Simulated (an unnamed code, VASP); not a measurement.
# Timings for ZnPo: PBE, HSE06 and more

The system is a crystal of composition ZnPo. A run at the HSE06 level (2 atoms, 5×5×5 k mesh) took 38 min in VASP, with 1 MPI rank on an AMD EPYC 9R14 (Zen 4).

Cell: 2 atoms, space group F-43m, edges of 4.461 Å, angles of 60°, 31.39 Å³ per atom. Single points, run with VASP 6.6.1. Settings: no spin polarisation.

| Method | Basis | k mesh | Gap (eV) | Pressure (GPa) | Wall time | Hardware | Notes |
| --- | --- | --- | --- | --- | --- | --- | --- |
| PBE | PAW (Po_d, Zn), 500 eV | 11×11×11 | none | 1.8 | 54 s | 1 MPI rank, Intel Xeon Platinum 8375C (Ice Lake) |  |
| PBEsol | PAW (Po_d, Zn), 500 eV | 11×11×11 | none | −0.6 | 56 s | 1 MPI rank, Intel Xeon Platinum 8375C (Ice Lake) |  |
| r²SCAN | PAW (Po_d, Zn), 550 eV | 11×11×11 | – | 0.3 | 3.0 min | 1 MPI rank, Intel Xeon Platinum 8375C (Ice Lake) |  |
| HSE06 | PAW (Po_d, Zn), 450 eV | 5×5×5 | 0.48 | 0.9 | 38 min | 1 MPI rank, AMD EPYC 9R14 (Zen 4) | also fields on a grid |

No ratio to PBE is drawn for r²SCAN or HSE06, since the runs differ in hardware or settings. The times of r²SCAN and HSE06 include a first step with PBE, which took 53 s and 8.6 s.

The cell is the same as above. Single points with forces and stress, run with the unnamed code. Settings: no spin polarisation.

| Method | Basis | k mesh | Gap (eV) | Pressure (GPa) | Hardware | Notes |
| --- | --- | --- | --- | --- | --- | --- |
| PBE | PAW, 600 eV | 8×8×8 | none | 1.9 | 4 threads, AMD EPYC 7R43 (Zen 3) |  |
| r²SCAN-D4 | PAW, 600 eV | 8×8×8 | 0.16 | −0.2 | 4 threads, AMD EPYC 7R43 (Zen 3) |  |
| HSE06 | PAW (another set), 800 eV | 5×5×5 | 0.51 | 1.0 | 2 threads, Arm Neoverse V1 | also Bader charges, populations and fields on a grid |

r²SCAN-D4 gives a gap of 0.16 eV where PBE gives none.

Each step of the HSE06 (VASP) run was launched with `mpirun -np 1 vasp_std > vasp.out`.

Times are wall-clock times, each measured once on a shared host, where other jobs can slow it. The unnamed code was a development build of December 2026. Gaps are read on the k mesh, which can miss the band edges. Results belong to these settings; their convergence is not shown here.
